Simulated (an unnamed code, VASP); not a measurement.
# Mg12Se12 at 2 levels of theory: results, times and hardware

The system is a slab of composition Mg12Se12. A run at the HSE06 level (24 atoms, 4×3×1 k mesh) needed 32 s in the unnamed code, on one NVIDIA GB300 GPU and 8 threads of an Arm Neoverse V2.

Cell: 24 atoms, edges of 3.854, 5.450 and 34.195 Å, angles of 90°. Single point with forces, populations and analysis of states, computed with the unnamed code. Settings: plane waves to 420 eV with PAW; a 4×3×1 k mesh; no spin polarisation. HSE06 took 32 s on one NVIDIA GB300 GPU and 8 threads of an Arm Neoverse V2. Result: gap 2.09 eV, largest force 0.099 eV/Å.

The cell is the same as above. Single point with forces, stress and fields on a grid, run with VASP 6.6.1. Settings: plane waves to 520 eV with PAW (Mg, Se); a 6×4×1 k mesh; no spin polarisation. PBEsol result: gap 1.20 eV, largest force 0.015 eV/Å.

The HSE06 run was launched with `dft run in.yaml --threads 8 --pin off --max-ram 118750MiB --runs-dir r --events-out ev --progress --plain --backend cuda --devices 0,`.

Each time is the wall time of a single run on a shared host, where other jobs can slow it. Other jobs may have used the GPU too. The times of the unnamed code are those of a development build of December 2026. Gaps lie between the cell's highest filled and lowest empty level on the k mesh. The results hold for the settings shown, and need not be converged.
